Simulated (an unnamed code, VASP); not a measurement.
# Cd5ZnTe6 at 2 levels of theory: results, times and hardware

The system is an interface cell of composition Cd5ZnTe6. A run at the HSE06 level (12 atoms, 4×4×1 k mesh) took 7.0 s in the unnamed code, on one NVIDIA GB200 GPU and 8 threads of an Arm Neoverse V2.

Cell: 12 atoms, edges of 4.589, 4.589 and 22.085 Å, angles of 90°, 90° and 120°. Single point with forces, populations and analysis of states, run with the unnamed code. Settings: plane waves to 420 eV with PAW; a 4×4×1 k mesh; no spin polarisation. HSE06 took 7.0 s on one NVIDIA GB200 GPU and 8 threads of an Arm Neoverse V2. Result: gap 1.57 eV, largest force 0.021 eV/Å.

The cell is the same as above. Single point with forces and stress, computed with VASP 6.6.1. Settings: plane waves to 400 eV with PAW (Cd, Te, Zn); a 6×6×2 k mesh; no spin polarisation; PBEsol with 1 MPI rank on an Intel Xeon (Emerald Rapids). Result: gap 0.61 eV, largest force 0.014 eV/Å.

The HSE06 run was launched with `dft run in.yaml --threads 8 --pin off --max-ram 118750MiB --runs-dir r --events-out ev --progress --plain --backend cuda --devices 0, --max-vram 170GiB`.

Times are wall-clock times, each measured once on a host shared with other jobs, which makes it rough. Other jobs may have used the GPU too. The unnamed code was a development build of December 2026, and later builds may differ in speed. Gaps lie between the cell's highest filled and lowest empty level on the k mesh. Results belong to these settings; their convergence is not shown here.
